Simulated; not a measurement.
# How long does CCSD(T) take for C2H5NSi?

C2H5NSi (SMILES NC#C[SiH3]) has 9 atoms, and is taken here as neutral and with spin multiplicity 1. A run at the CCSD(T)/def2-TZVPP level (205 basis functions) finished in 71 s, on 2 threads of an Arm Neoverse V1. Every run below took under five minutes.

Neighbour distances include: Si–C 1.81 Å, C–N 1.33 Å, C–C 1.21 Å, Si–H 1.49 Å. Single points, run with an electronic-structure code. Each run used 2 threads of an Arm Neoverse V1.

| Method | Basis | Energy (hartree) | Correlation energy (hartree) | HOMO–LUMO gap (eV) | Dipole (D) | Wall time | Notes |
| --- | --- | --- | --- | --- | --- | --- | --- |
| LDA | def2-TZVPP (205 functions) | −421.10946 | – | 4.67 | – | 1.3 s |  |
| revPBE-D4 | def2-TZVPP (205 functions) | −423.38098 | – | 4.73 | – | 2.2 s |  |
| B97M-V | def2-TZVPP (205 functions) | −423.37965 | – | 5.27 | – | 9.5 s |  |
| r²SCAN-D4 | def2-TZVPP (205 functions) | −423.35537 | – | 5.21 | 3.07 | 4.9 s | also forces |
| HSE06-D4 | def2-TZVPP (205 functions) | −423.16570 | – | 6.08 | – | 3.1 s |  |
| LC-ωPBE | def2-TZVPP (205 functions) | −423.27297 | – | 11.75 | – | 2.8 s |  |
| PBE0-D4 | def2-TZVPP (205 functions) | −423.18006 | – | 6.85 | – | 2.8 s |  |
| PBE-QIDH | def2-TZVPP (205 functions) | −423.06805 | – | – | – | 5.5 s | 8 frozen orbitals |
| MP2 | def2-QZVPP (391 functions) | −422.72911 | −0.67912 | – | – | 19 s | 8 frozen orbitals |
| RPA@PBE | def2-TZVPP (205 functions) | −423.05046 | −1.06117 | – | – | 4.8 s | 8 frozen orbitals |
| CCSD(T) | def2-TZVPP (205 functions) | −422.73276 | −0.69755 | – | – | 71 s | 8 frozen orbitals |

At the same numerical settings on the same kind of machine, PBE-QIDH/def2-TZVPP took about 4.2 times as long as LDA/def2-TZVPP, RPA@PBE/def2-TZVPP about 3.7 times and CCSD(T)/def2-TZVPP about 55 times. No ratio to LDA/def2-TZVPP is drawn for r²SCAN-D4/def2-TZVPP or MP2/def2-QZVPP, since the runs differ in settings.

The CCSD(T)/def2-TZVPP run was launched with `dft run in.yaml --threads 2 --pin off --events-out ev --progress --plain --max-ram 4352MiB`.

Times are wall-clock times, each measured once on a shared host, where other jobs can slow it. The program was a development build of December 2026, and later builds may differ in speed. Unless noted, its times include a search for a lower state from other starts. The results hold for the settings shown, and need not be converged.
